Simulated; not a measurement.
# The cost of calculations on Cl2F

Cl2F has 3 atoms, and is taken here with a charge of −1 and with spin multiplicity 1. A run at the CCSD(T)/def2-TZVPPD level (142 basis functions) needed 6.0 s, on 2 threads of an Arm Neoverse V2. Every run below took under a minute.

Neighbour distances: Cl–Cl 2.28 Å, Cl–F 1.86 Å. Single points, computed with an electronic-structure code. Hardware for each run: 2 threads of an Arm Neoverse V2.

| Method | Basis | Energy (hartree) | Correlation energy (hartree) | HOMO–LUMO gap (eV) | Wall time | Notes |
| --- | --- | --- | --- | --- | --- | --- |
| PBE-D4 | def2-TZVPPD (142 functions) | −1019.90649 | – | – | 0.85 s |  |
| revPBE-D4 | def2-TZVPPD (142 functions) | −1020.17357 | – | – | 0.90 s |  |
| B97M-V | def2-TZVPPD (142 functions) | −1020.07742 | – | – | 3.3 s |  |
| r²SCAN-D4 | def2-TZVPPD (142 functions) | −1020.25917 | – | – | 2.0 s |  |
| B3LYP-D4 | def2-TZVPPD (142 functions) | −1020.39598 | – | – | 1.3 s |  |
| HSE06-D4 | def2-TZVPPD (142 functions) | −1019.93981 | – | – | 1.4 s |  |
| PBE0-D4 | def2-TZVPPD (142 functions) | −1019.95877 | – | 5.71 | 1.2 s |  |
| B2PLYP | def2-TZVPPD (142 functions) | −1020.04587 | – | – | 2.3 s | 11 frozen orbitals |
| MP2 | def2-QZVPPD (224 functions) | −1019.26180 | −0.74682 | – | 3.4 s | 11 frozen orbitals |
| CCSD(T) | def2-TZVPPD (142 functions) | −1019.22500 | −0.73844 | – | 6.0 s | 11 frozen orbitals |

On like hardware and at like settings, PBE0-D4/def2-TZVPPD took about 0.38 times as long as B97M-V/def2-TZVPPD, B2PLYP/def2-TZVPPD about 0.68 times and CCSD(T)/def2-TZVPPD about 1.8 times. A ratio under one can come from fewer iterations or a quieter host. No ratio to B97M-V/def2-TZVPPD is drawn for MP2/def2-QZVPPD, since the runs differ in settings.

Neighbour distances at the start: Cl–Cl 2.38 Å, Cl–F 1.96 Å. Geometry optimisations, computed with an electronic-structure code. Settings: def2-TZVPD (132 functions).

| Method | Energy (hartree) | Correlation energy (hartree) | Wall time | Hardware |
| --- | --- | --- | --- | --- |
| PBE0-D4 | −1019.95866 | – | 34 s | 1 thread, Arm Neoverse N1 |
| MP2 | −1019.16338 | −0.67753 | 27 s | 1 thread, Arm Neoverse V2 |

No cost ratio is given, since the runs differ in hardware.

The CCSD(T)/def2-TZVPPD run was launched with `dft run in.yaml --threads 2 --pin off --events-out ev --progress --plain --max-ram 5222MiB`.

Each time is the wall time of a single run on a shared host, where other jobs can slow it. The times of the program are those of a development build of December 2026. Unless noted, its times include a search for a lower state from other starts. The results hold for the settings shown, and need not be converged.
